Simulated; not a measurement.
# Timings for MoS2: PBE, HSE06 and more

The system is a periodic cell of composition MoS2. A run at the HSE06 level (96 atoms, 1×1×1 shifted k mesh) needed 62 s, on one NVIDIA H100 GPU and 4 threads of an AMD EPYC 7R13 (Zen 3). Every run below took under five minutes.

Cell: 96 atoms, space group P6_3/mmc, edges of 12.489, 12.489 and 12.083 Å, angles of 90°, 90° and 120°, 17.00 Å³ per atom. Single points with forces, computed with an electronic-structure code. Settings: a 1×1×1 shifted k mesh; no spin polarisation. Each one ran with one NVIDIA H100 GPU and 4 threads of an AMD EPYC 7R13 (Zen 3).

| Method | Basis | Gap (eV) | Pressure (GPa) | Largest force (eV/Å) | Wall time | Notes |
| --- | --- | --- | --- | --- | --- | --- |
| PBE | PAW (an earlier set), 420 eV | 1.32 | – | 0.432 | 1.9 s |  |
| r²SCAN | PAW (an earlier set), 500 eV | 1.45 | 7.4 | 0.248 | 2.9 s | also stress |
| HSE06 | PAW (an earlier set), 420 eV | 1.92 | 3.5 | 0.100 | 62 s | also stress |

No ratio to PBE is drawn for r²SCAN or HSE06, since the runs differ in settings. The gap is 0.60 eV wider with HSE06 than with PBE.

Each time is the wall time of a single run on a host shared with other jobs, which makes it rough. Other jobs may have used the GPU too. The program was a development build of December 2026, and later builds may differ in speed. Gaps are read on the k mesh, which can miss the band edges. The results hold for the settings shown, and need not be converged.
